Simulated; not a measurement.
# The cost of calculations on CHBSe

CHBSe (SMILES B=C=[Se]) has 4 atoms, and is taken here as neutral and with spin multiplicity 1. A run at the CCSD(T)/def2-TZVPP level (124 basis functions) finished in 53 s, on 2 threads of an Arm Neoverse V1. Every run below took under ten minutes.

Neighbour distances: C–Se 1.71 Å, B–C 1.38 Å, B–H 1.17 Å. Single points, computed with an electronic-structure code. Settings: def2-TZVPP (124 functions). Hardware for each run: 2 threads of an Arm Neoverse V1.

| Method | Energy (hartree) | Correlation energy (hartree) | HOMO–LUMO gap (eV) | Wall time | Notes |
| --- | --- | --- | --- | --- | --- |
| PBE-D4 | −2464.56056 | – | – | 21 s |  |
| r²SCAN-D4 | −2464.95277 | – | – | 47 s |  |
| B3LYP-D4 | −2465.05487 | – | – | 34 s |  |
| PBE0-D4 | −2464.63578 | – | 1.44 | 27 s |  |
| ωB97M-V | −2464.84423 | – | – | 5.9 min |  |
| CCSD(T) | −2463.41783 | −0.54602 | – | 53 s | 11 frozen orbitals |

At the same numerical settings on the same kind of machine, r²SCAN-D4 took about 2.3 times as long as PBE-D4, ωB97M-V about 17 times and CCSD(T) about 2.6 times.

The CCSD(T) run was launched with `dft run in.yaml --threads 2 --pin off --events-out ev --progress --plain --max-ram 4352MiB`.

Times are wall-clock times, each measured once on a shared host, where other jobs can slow it. The times of the program are those of a development build of December 2026. Unless noted, its times include a search for a lower state from other starts. The results hold for the settings shown, and need not be converged.
